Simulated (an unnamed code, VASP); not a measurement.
# The cost of calculations on Al4As3N

The system is a crystal of composition Al4As3N. A run at the HSE06 level (8 atoms, 4×4×2 k mesh) took 28 s in the unnamed code, on one NVIDIA H100 GPU and 2 threads of an AMD EPYC 7R13 (Zen 3).

Cell: 8 atoms, space group P-4m2, edges of 3.802, 3.802 and 10.454 Å, angles of 90°, 18.89 Å³ per atom. Single points with forces and stress, computed with the unnamed code. Settings: no spin polarisation.
- PBE (plane waves to 420 eV with PAW; 6×6×4 mesh; also bands on a path and fields on a grid): 14 s on 2 threads of an AMD EPYC 7R13 (Zen 3); gap 0.68 eV, pressure 2.3 GPa, largest force 0.164 eV/Å
- r²SCAN (plane waves to 500 eV with PAW; 6×6×2 mesh): 11 s on 2 threads of an Arm Neoverse V2; gap 1.10 eV, pressure 0.0 GPa, largest force 0.002 eV/Å
- HSE06 (plane waves to 420 eV with PAW; 4×4×2 mesh; also bands on a path): 28 s on one NVIDIA H100 GPU and 2 threads of an AMD EPYC 7R13 (Zen 3); gap 1.39 eV, pressure 0.1 GPa, largest force 0.073 eV/Å
- PBE0 (plane waves to 420 eV with PAW; 4×4×2 mesh; also bands on a path): 36 s on one NVIDIA H100 GPU and 2 threads of an AMD EPYC 7R13 (Zen 3); gap 2.06 eV, pressure 0.0 GPa, largest force 0.062 eV/Å

No ratio to PBE is drawn for r²SCAN, HSE06 or PBE0, since the runs differ in hardware and settings.

Starting cell: 8 atoms, space group P-4m2, edges of 3.836, 3.836 and 10.513 Å, angles of 90°, 19.33 Å³ per atom. Relaxation of cell and atoms, run with VASP 6.6.1. Settings: plane waves to 660 eV with PAW (Al, As, N); a 6×6×2 k mesh; no spin polarisation; r²SCAN with 1 MPI rank on an Intel Xeon. Result: relaxed volume 18.87 Å³/atom, gap 1.09 eV.

r²SCAN includes a first relaxation with PBE.

Each step of the r²SCAN (VASP) run was launched with `mpirun -np 1 vasp_std > vasp.out`.

Each time is the wall time of a single run on a host shared with other jobs, which makes it rough. Other jobs may have used the GPU too. The times of the unnamed code are those of a development build of December 2026. Gaps are read on the k mesh, which can miss the band edges. The results hold for the settings shown, and need not be converged.
